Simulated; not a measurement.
# How long does CCSD(T) take for BSi4?

BSi4 has 5 atoms, and is taken here with a charge of +1 and with spin multiplicity 1. A run at the CCSD(T)/def2-TZVPP level (199 basis functions) finished in 14 s, on 4 threads of an AMD EPYC 7B13 (Zen 3), building on an earlier run. Every run below took under a minute.

Neighbour distances: Si–Si 2.60 to 2.61 Å, B–Si 1.96 Å. Single points, computed with an electronic-structure code.

| Method | Basis | Energy (hartree) | Correlation energy (hartree) | HOMO–LUMO gap (eV) | Wall time | Hardware | Notes |
| --- | --- | --- | --- | --- | --- | --- | --- |
| PBE-D4 | def2-TZVP (179 functions) | −1181.89099 | – | 1.67 | 1.1 s | 4 threads, AMD EPYC 7B13 (Zen 3) | no search from other starts; started from an earlier run |
| r²SCAN-D4 | def2-TZVP (179 functions) | −1182.36056 | – | 1.86 | 3.8 s | 4 threads, Arm Neoverse V1 | no search from other starts; started from an earlier run |
| HF | STO-3G (41 functions) | −1166.45129 | – | 9.07 | 0.15 s | 4 threads, AMD EPYC 7B13 (Zen 3) | no search from other starts |
| PBE0-D4 | def2-TZVP (179 functions) | −1181.97859 | – | 3.33 | 1.8 s | 4 threads, AMD EPYC 7B13 (Zen 3) | no search from other starts; started from an earlier run |
| r²SCAN0-D4 | def2-TZVP (179 functions) | −1182.33504 | – | 3.42 | 2.9 s | 4 threads, AMD EPYC 7B13 (Zen 3) | no search from other starts; started from an earlier run |
| ωB97X-V | def2-TZVP (179 functions) | −1182.26230 | – | 7.36 | 4.3 s | 4 threads, AMD EPYC 7B13 (Zen 3) | no search from other starts; started from an earlier run |
| PBE0-DH | def2-mTZVP (107 functions) | −1181.82949 | – | – | 1.6 s | 4 threads, AMD EPYC 7B13 (Zen 3) | 21 frozen orbitals |
| MP2 | def2-TZVP (179 functions) | −1180.56103 | −0.50098 | – | 1.6 s | 4 threads, AMD EPYC 7B13 (Zen 3) | 21 frozen orbitals; no search from other starts; started from an earlier run |
| RPA@PBE | def2-TZVP (179 functions) | −1180.85714 | −0.85049 | – | 2.4 s | 4 threads, AMD EPYC 7B13 (Zen 3) | 21 frozen orbitals; no search from other starts; started from an earlier run |
| CCSD(T) | def2-TZVPP (199 functions) | −1180.63134 | −0.57102 | – | 14 s | 4 threads, AMD EPYC 7B13 (Zen 3) | 21 frozen orbitals; no search from other starts; started from an earlier run |

No ratio to PBE-D4/def2-TZVP is drawn for the higher levels, because of different hardware or settings or a start from an earlier run.

The CCSD(T)/def2-TZVPP run was launched with `dft run in.yaml --threads 4 --pin off --events-out ev --progress --plain --max-ram 4787MiB`.

Each time is the wall time of a single run on a shared host, where other jobs can slow it. The program was a development build of December 2026, and later builds may differ in speed. Unless noted, its times include a search for a lower state from other starts. Results belong to these settings; their convergence is not shown here.
